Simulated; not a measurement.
The cost of calculations on Sn2GeH6

Sn2GeH6 has 9 atoms, and is taken here as neutral and with spin multiplicity 1. A run at the r²SCAN-D4/def2-SVP level (114 basis functions) took 1.2 s, on 2 threads of an Intel Xeon 6975P-C (Granite Rapids). Every run below took under ten seconds.

Neighbour distances: Sn–H 2.01 to 2.04 Å, Ge–H 1.78 Å. No bond of normal length joins GeH3, Sn and SnH3, which come within 2.52 Å. Single points, computed with an electronic-structure code. Each one ran with 2 threads of an Intel Xeon 6975P-C (Granite Rapids).

Method     Basis                     Energy (hartree)  HOMO–LUMO gap (eV)  Wall time  Notes
r²SCAN-D4  def2-SVP (114 functions)  −2508.96768       1.65                1.2 s      no search from other starts; core potential
HF         STO-3G (78 functions)     −13981.42245      –                   0.96 s

No cost ratio is given, since the runs differ in settings.

The r²SCAN-D4/def2-SVP run was launched with:
    dft run input.yaml --threads 2 --pin off --max-ram 4350MiB --events-out events.jsonl --progress --plain --runs-dir runs

Times are wall-clock times, each measured once on a host shared with other jobs, which makes it rough. The program was a development build of December 2026, and later builds may differ in speed. Unless noted, its times include a search for a lower state from other starts. Results belong to these settings; their convergence is not shown here.
